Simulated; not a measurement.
# ZrBr2F2 at 2 levels of theory: results, times and hardware

ZrBr2F2 has 5 atoms, and is taken here as neutral and with spin multiplicity 3, which need not be its ground state. A run at the CCSD(T)/def2-SVP level (123 basis functions) needed 78 s, on 2 threads of an Intel Xeon Platinum 8259CL (Cascade Lake). Every run below took under five minutes.

Neighbour distances: Zr–Br 2.69 Å, Br–Br 2.85 Å, Zr–F 1.90 Å. Single points, run with an electronic-structure code. Settings: unrestricted; core potential. Hardware for each run: 2 threads of an Intel Xeon Platinum 8259CL (Cascade Lake).
- MP2 (def2-TZVPP, 214 functions; 20 frozen orbitals): 38 s; energy −5391.92867 hartree, correlation energy −1.36422 hartree
- CCSD(T) (def2-SVP, 123 functions; 20 frozen orbitals): 78 s; energy −5390.74660 hartree, correlation energy −1.07876 hartree

No ratio is drawn from the two times, since the runs differ in settings.

The CCSD(T)/def2-SVP run was launched with `dft run input.yaml --threads 2 --pin off --max-ram 5220MiB --events-out events.jsonl --progress --plain --runs-dir runs`.

Each time is the wall time of a single run on a shared host, where other jobs can slow it. The program was a development build of December 2026, and later builds may differ in speed. Unless noted, its times include a search for a lower state from other starts. Results belong to these settings; their convergence is not shown here.
